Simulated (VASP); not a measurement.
# Timings for KNaThF6: PBE and r²SCAN

The system is a crystal of composition KNaThF6. A run at the r²SCAN level (18 atoms, 4×4×3 k mesh) finished in 29 min in VASP, with 1 MPI rank on an Intel Xeon 6975P-C (Granite Rapids).

Cell: 18 atoms, space group P-3, edges of 6.307, 6.307 and 7.891 Å, angles of 90°, 90° and 120°, 15.10 Å³ per atom. Single points with forces and stress, run with VASP 6.6.1. Settings: a 4×4×3 k mesh; no spin polarisation.
- PBE (plane waves to 600 eV with PAW (F, K_sv, Na_pv, Th)): 7.0 min with 1 MPI rank on an Intel Xeon Platinum 8488C (Sapphire Rapids); gap 6.77 eV, pressure 1.6 GPa, largest force 0.045 eV/Å
- r²SCAN (plane waves to 800 eV with PAW (F, K_sv, Na_pv, Th); also field gradients): 29 min with 1 MPI rank on an Intel Xeon 6975P-C (Granite Rapids); gap 7.42 eV, pressure −0.8 GPa, largest force 0.063 eV/Å

No ratio is drawn from the two times, since the runs differ in hardware and settings. The time of r²SCAN includes a first step with PBE, which took 9.2 min. A busy host probably lengthened the run of PBE.

Each step of the r²SCAN run was launched with `mpirun -np 1 vasp_std > vasp.out`.

Each time is the wall time of a single run on a shared host, where other jobs can slow it. Gaps are read on the k mesh, which can miss the band edges. Results belong to these settings; their convergence is not shown here.
